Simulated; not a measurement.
# Timings for CH3F2OSc: HF and r²SCAN

CH3F2OSc has 8 atoms, and is taken here as neutral and with spin multiplicity 1. A run at the r²SCAN-D4/def2-SVP level (102 basis functions) took 1.1 s, on 2 threads of an Intel Xeon 6975P-C (Granite Rapids). Every run below took under ten seconds.

Neighbour distances: Sc–O 2.39 Å, C–F 1.31 Å, C–O 1.17 Å, Sc–H 1.81 to 1.82 Å. Single points, run with an electronic-structure code. Hardware for each run: 2 threads of an Intel Xeon 6975P-C (Granite Rapids).
- r²SCAN-D4 (def2-SVP, 102 functions; no search from other starts): 1.1 s; energy −1074.95190 hartree, HOMO–LUMO gap 2.75 eV
- HF (STO-3G, 41 functions): 0.18 s; energy −1061.20390 hartree

No cost ratio is given, since the runs differ in settings.

The r²SCAN-D4/def2-SVP run was launched with `dft run input.yaml --threads 2 --pin off --max-ram 5220MiB --events-out events.jsonl --progress --plain --runs-dir runs`.

Times are wall-clock times, each measured once on a host shared with other jobs, which makes it rough. The times of the program are those of a development build of December 2026. Unless noted, its times include a search for a lower state from other starts. Results belong to these settings; their convergence is not shown here.
